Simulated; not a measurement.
C6H8O2 at 3 levels of theory: results, times and hardware

C6H8O2 (SMILES OC1=CC2CC1CO2) has 16 atoms, and is taken here as neutral and with spin multiplicity 1. A run at the CCSD(T)/def2-SVP level (152 basis functions) finished in 2.1 min, on 2 threads of an Intel Xeon at 2.5 GHz (Skylake/Cascade Lake).

Neighbour distances: C–O 1.34 to 1.45 Å, C–C 1.35 to 1.55 Å, O–H 0.96 Å, C–H 1.09 to 1.10 Å. Single points, run with an electronic-structure code. Hardware for each run: 2 threads of an Intel Xeon at 2.5 GHz (Skylake/Cascade Lake).

Method   Basis                       Energy (hartree)  Correlation energy (hartree)  Wall time  Notes
MP2      def2-TZVPP (360 functions)  −383.13459        −1.45305                      46 s       8 frozen orbitals
CCSD(T)  def2-SVP (152 functions)    −382.51772        −1.27260                      2.1 min    8 frozen orbitals

No cost ratio is given, since the runs differ in settings.

Another geometry was used too. Neighbour distances: C–O 1.35 to 1.44 Å, C–C 1.33 to 1.55 Å, O–H 0.96 Å, C–H 1.07 to 1.10 Å. Single point, computed with an electronic-structure code. Settings: def2-SVP (152 functions); no search from other starts. r²SCAN-D4 took 6.3 s on 2 threads of an Intel Xeon at 2.5 GHz (Skylake/Cascade Lake). Result: energy −383.35400 hartree, HOMO–LUMO gap 5.39 eV.

The CCSD(T)/def2-SVP run was launched with:
    dft run input.yaml --threads 2 --pin off --max-ram 5220MiB --events-out events.jsonl --progress --plain --runs-dir runs

Times are wall-clock times, each measured once on a host shared with other jobs, which makes it rough. The program was a development build of December 2026, and later builds may differ in speed. Unless noted, its times include a search for a lower state from other starts. The results hold for the settings shown, and need not be converged.
